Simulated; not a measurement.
# GeHOF at 2 levels of theory: results, times and hardware

GeHOF (SMILES [H][Ge-]=[O+]F) has 4 atoms, and is taken here as neutral and with spin multiplicity 1. A run at the r²SCAN-D4/def2-SVP level (65 basis functions) finished in 2.9 s, on 1 thread of an Intel Xeon at 2.5 GHz (Skylake/Cascade Lake). Every run below took under ten seconds.

Neighbour distances: Ge–O 1.76 Å, O–F 1.45 Å, Ge–H 1.62 Å. Single points, computed with an electronic-structure code. Each run used 1 thread of an Intel Xeon at 2.5 GHz (Skylake/Cascade Lake).
- r²SCAN-D4 (def2-SVP, 65 functions; no search from other starts): 2.9 s; energy −2252.04870 hartree
- HF (STO-3G, 29 functions): 0.62 s; energy −2224.10307 hartree

No cost ratio is given, since the runs differ in settings.

The r²SCAN-D4/def2-SVP run was launched with `dft run input.yaml --threads 1 --pin off --max-ram 2610MiB --events-out events.jsonl --progress --plain --runs-dir runs`.

Times are wall-clock times, each measured once on a shared host, where other jobs can slow it. The program was a development build of December 2026, and later builds may differ in speed. Unless noted, its times include a search for a lower state from other starts. Results belong to these settings; their convergence is not shown here.
